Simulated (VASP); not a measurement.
# How long does r²SCAN take for Mg3Te2O?

The system is a crystal of composition Mg3Te2O. A run at the r²SCAN level (6 atoms, 10×10×10 k mesh) needed 2.1 h in VASP, with 1 MPI rank on an AMD EPYC (Zen 5).

Cell: 6 atoms, space group Imm2, edges of 7.384 Å, angles of 146.9°, 54.8° and 137.6°, 24.50 Å³ per atom. Single points with forces and stress, run with VASP 6.6.1. Settings: a 10×10×10 k mesh; no spin polarisation. Each run used 1 MPI rank on an AMD EPYC (Zen 5).
- PBE (plane waves to 600 eV with PAW (Mg, O, Te)): 15 min; gap 0.49 eV, pressure −0.1 GPa, largest force 0.011 eV/Å
- r²SCAN (plane waves to 660 eV with PAW (Mg, O, Te)): 2.1 h; gap 1.02 eV, pressure −1.3 GPa, largest force 0.127 eV/Å

No ratio is drawn from the two times, since the runs differ in settings. The time of r²SCAN includes a first step with PBE, which took 25 min.

Each step of the r²SCAN run was launched with `mpirun -np 1 vasp_std > vasp.out`.

Each time is the wall time of a single run on a shared host, where other jobs can slow it. Gaps are read on the k mesh, which can miss the band edges. Results belong to these settings; their convergence is not shown here.
